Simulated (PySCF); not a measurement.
# The cost of calculations on ErH6S3

ErH6S3 has 10 atoms, and is taken here with a charge of +3 and with spin multiplicity 1. A run at the ωB97X level (117 basis functions) needed 6.0 s in PySCF, on 2 threads of an AMD EPYC 9R45 (Zen 5), building on an earlier run.

Neighbour distances: Er–S 2.79 Å, S–H 1.37 Å. Single points with forces, computed with PySCF 2.14.0. Settings: Er lcecp-1-SVP with ECP57, S def2-SVP, H def2-SVP (117 functions); density fitting; 11 f electrons in the core, outside the multiplicity; started from an earlier run. Hardware for each run: 2 threads of an AMD EPYC 9R45 (Zen 5).
- BP86: 5.2 s; energy −1235.09134 hartree, HOMO–LUMO gap 3.45 eV
- PBE: 5.1 s; energy −1234.39199 hartree, HOMO–LUMO gap 3.40 eV
- M06-L: 7.4 s; energy −1234.93566 hartree, HOMO–LUMO gap 4.00 eV
- ωB97X: 6.0 s; energy −1234.91080 hartree, HOMO–LUMO gap 9.96 eV

No ratio to PBE is drawn for M06-L or ωB97X, because of a start from an earlier run.

The ωB97X run was launched with `OMP_NUM_THREADS=2 python run.py`.

Times are wall-clock times, each measured once on a shared host, where other jobs can slow it. Results belong to these settings; their convergence is not shown here.
